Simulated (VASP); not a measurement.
# Timings for PaIn: PBE, r²SCAN and more

The system is a crystal of composition PaIn. A run at the r²SCAN level (2 atoms, 10×10×10 k mesh) finished in 15 min in VASP, with 1 MPI rank on an Intel Xeon.

Cell: 2 atoms, space group Pm-3m, edges of 3.808 Å, angles of 90°, 27.61 Å³ per atom. Single points with populations, run with VASP 6.6.1. Settings: spin-polarised. Each one ran with 1 MPI rank on an Intel Xeon.

| Method | Basis | k mesh | Gap (eV) | Pressure (GPa) | Net moment (μB) | Wall time | Notes |
| --- | --- | --- | --- | --- | --- | --- | --- |
| PBE | PAW (In_d, Pa), 500 eV | 10×10×10 | none | −2.5 | 1.56 | 1.9 min |  |
| PBEsol | PAW (In_d, Pa), 500 eV | 8×8×8 | none | −6.4 | 1.26 | 50 s | also fields on a grid |
| r²SCAN | PAW (In_d, Pa), 800 eV | 10×10×10 | none | −1.8 | 1.92 | 15 min | also fields on a grid |

No ratio to PBE is drawn for r²SCAN, since the runs differ in settings. The time of r²SCAN includes a first step with PBE, which took 3.6 min.

Each step of the r²SCAN run was launched with `mpirun -np 1 vasp_std > vasp.out`.

Times are wall-clock times, each measured once on a shared host, where other jobs can slow it. The results hold for the settings shown, and need not be converged.
